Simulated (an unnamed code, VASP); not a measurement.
# Timings for TaAs: PBE and r²SCAN

The system is a crystal of composition TaAs. A relaxation of cell and atoms at the r²SCAN level (6 atoms, 6×6×10 k mesh) took 66 min in VASP, with 1 MPI rank on an AMD EPYC 7R43 (Zen 3).

Starting cell: 6 atoms, space group P6/mmm, edges of 6.237, 6.237 and 3.550 Å, angles of 90°, 90° and 120°, 19.93 Å³ per atom. Relaxation of cell and atoms, computed with VASP 6.6.1. Settings: plane waves to 600 eV with PAW (As, Ta_pv); a 6×6×10 k mesh; no spin polarisation. r²SCAN took 66 min with 1 MPI rank on an AMD EPYC 7R43 (Zen 3). Result: relaxed volume 20.03 Å³/atom, no gap.

The time of r²SCAN includes a first step with PBE, which took 3.4 min. A busy host probably lengthened the run of r²SCAN.

Starting cell: 2 atoms, space group P6/mmm, edges of 3.535, 3.535 and 4.561 Å, angles of 90°, 90° and 120°, 24.68 Å³ per atom. Relaxation of cell and atoms, computed with the unnamed code. Settings: plane waves to 420 eV with PAW; a 6×6×4 k mesh; no spin polarisation; PBE. Result: relaxed volume 19.64 Å³/atom, no gap.

Each step of the r²SCAN run was launched with `mpirun -np 1 vasp_std > vasp.out`.

Each time is the wall time of a single run on a shared host, where other jobs can slow it. The unnamed code was a development build of December 2026. Results belong to these settings; their convergence is not shown here.
